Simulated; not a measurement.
What PBE and CCSD(T) cost for C3H7BFN

C3H7BFN (SMILES BC(=C)NCF) has 13 atoms, and is taken here as neutral and with spin multiplicity 1. A run at the CCSD(T)/def2-TZVPP level (284 basis functions) needed 6.3 min, on 4 threads of an Arm Neoverse V1.

Neighbour distances include: C–F 1.40 Å, C–N 1.39 to 1.40 Å, C–C 1.35 Å, B–C 1.54 Å. Single points, run with an electronic-structure code. Each one ran with 4 threads of an Arm Neoverse V1.

Method      Basis                       Energy (hartree)  Correlation energy (hartree)  HOMO–LUMO gap (eV)  Dipole (D)  Wall time  Notes
LDA         def2-TZVPP (284 functions)  −295.57796        –                             2.65                –           1.8 s
revPBE-D4   def2-TZVPP (284 functions)  −297.98832        –                             2.75                –           2.9 s
B97M-V      def2-TZVPP (284 functions)  −298.01947        –                             3.16                –           11 s
r²SCAN-D4   def2-TZVPP (284 functions)  −297.89066        –                             3.14                1.55        6.0 s      also forces
HSE06-D4    def2-TZVPP (284 functions)  −297.70184        –                             3.94                –           4.2 s
PBE0-D4     def2-TZVPP (284 functions)  −297.71821        –                             4.72                –           3.8 s
r²SCANh-D4  def2-TZVPP (284 functions)  −297.87661        –                             3.88                –           6.5 s
PBE-QIDH    def2-TZVPP (284 functions)  −297.66652        –                             –                   –           8.5 s      6 frozen orbitals
MP2         def2-QZVPP (552 functions)  −297.46953        −1.12624                      –                   –           39 s       6 frozen orbitals
RPA@PBE     def2-TZVPP (284 functions)  −297.96841        −1.70381                      –                   –           9.0 s      6 frozen orbitals
CCSD(T)     def2-TZVPP (284 functions)  −297.46437        −1.13458                      –                   –           6.3 min    6 frozen orbitals

At the same numerical settings on the same kind of machine, PBE-QIDH/def2-TZVPP took about 4.9 times as long as LDA/def2-TZVPP, RPA@PBE/def2-TZVPP about 5.1 times and CCSD(T)/def2-TZVPP about 210 times. No ratio to LDA/def2-TZVPP is drawn for r²SCAN-D4/def2-TZVPP or MP2/def2-QZVPP, since the runs differ in settings.

Neighbour distances at the start include: C–F 1.39 Å, C–N 1.41 to 1.43 Å, C–C 1.31 Å, B–C 1.60 Å. Geometry optimisations, computed with an electronic-structure code.

Method     Basis                     Energy (hartree)  Dipole (D)  Wall time  Hardware
PBE-D4     def2-SVP (119 functions)  −297.35109        1.59        50 s       4 threads, Arm Neoverse V1
r²SCAN-D4  6-31G (68 functions)      −297.69017        1.86        6.3 min    1 thread, Intel Xeon at 2.5 GHz (Skylake/Cascade Lake)
B3LYP-D4   6-31G (68 functions)      −297.86741        0.97        37 s       1 thread, Intel Xeon Platinum 8259CL (Cascade Lake)

No ratio to PBE-D4/def2-SVP is drawn for r²SCAN-D4/6-31G or B3LYP-D4/6-31G, since the runs differ in hardware and settings.

The B3LYP-D4/6-31G run was launched with:
    dft run input.yaml --threads 1 --pin off --max-ram 2048MiB --backend cpu --events-out ev --progress --plain --runs-dir out

Each time is the wall time of a single run on a shared host, where other jobs can slow it. The times of the program are those of a development build of December 2026. Unless noted, its times include a search for a lower state from other starts. Results belong to these settings; their convergence is not shown here.
